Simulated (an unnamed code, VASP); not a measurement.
# Timings for Sc3AlN4: PBE, HSE06 and more

The system is a crystal of composition Sc3AlN4. A run at the HSE06 level (8 atoms, 4×4×2 k mesh) needed 62 s in the unnamed code, on 4 threads of an Arm Neoverse V2.

Cell: 8 atoms, space group Pm, edges of 4.493, 3.560 and 6.291 Å, angles of 90°, 12.58 Å³ per atom. Single points with forces, stress and bands on a path, run with the unnamed code. Settings: no spin polarisation. Each run used 4 threads of an Arm Neoverse V2.

| Method | Basis | k mesh | Gap (eV) | Pressure (GPa) | Largest force (eV/Å) | Wall time |
| --- | --- | --- | --- | --- | --- | --- |
| PBE | PAW, 420 eV | 6×8×4 | 1.04 | 2.2 | 0.103 | 9.2 s |
| r²SCAN | PAW, 500 eV | 6×8×4 | 1.40 | 0.0 | 0.001 | 14 s |
| HSE06 | PAW, 420 eV | 4×4×2 | 2.21 | −0.9 | 0.082 | 62 s |
| PBE0 | PAW, 420 eV | 4×4×2 | 2.91 | −1.0 | 0.083 | 62 s |

No ratio to PBE is drawn for r²SCAN, HSE06 or PBE0, since the runs differ in settings.

The cell is the same as above. Single points with forces and stress, computed with VASP 6.6.1. Settings: no spin polarisation.

| Method | Basis | k mesh | Gap (eV) | Pressure (GPa) | Largest force (eV/Å) | Hardware | Notes |
| --- | --- | --- | --- | --- | --- | --- | --- |
| PBE | PAW (Al, N, Sc_sv), 600 eV | 6×8×4 | 1.02 | 2.8 | 0.105 | 1 MPI rank, virtual AMD Turin |  |
| r²SCAN | PAW (Al, N, Sc_sv), 660 eV | 6×8×4 | 1.40 | 1.2 | 0.094 | 1 MPI rank, Intel Xeon | also fields on a grid |
| HSE06 | PAW (Al, N, Sc_sv), 520 eV | 4×4×2 | 2.18 | 0.0 | 0.066 | 1 MPI rank, AMD EPYC (Zen 5) |  |

r²SCAN and HSE06 include a first step with PBE.

Starting cell: 8 atoms, space group Pm, edges of 4.517, 3.576 and 6.313 Å, angles of 90°, 12.75 Å³ per atom. Relaxation of cell and atoms, run with the unnamed code. Settings: plane waves to 500 eV with PAW; a 6×6×4 k mesh; no spin polarisation. r²SCAN took 46 s on 4 threads of an Arm Neoverse V2. Result: relaxed volume 12.58 Å³/atom, gap 1.37 eV.

The HSE06 (unnamed code) run was launched with `dft run input.yaml --threads 4 --pin off --max-ram 6451MiB --backend cpu --events-out ev --progress --plain --runs-dir out`.

Times are wall-clock times, each measured once on a host shared with other jobs, which makes it rough. The times of the unnamed code are those of a development build of December 2026. Gaps are read on the k mesh, which can miss the band edges. The results hold for the settings shown, and need not be converged.
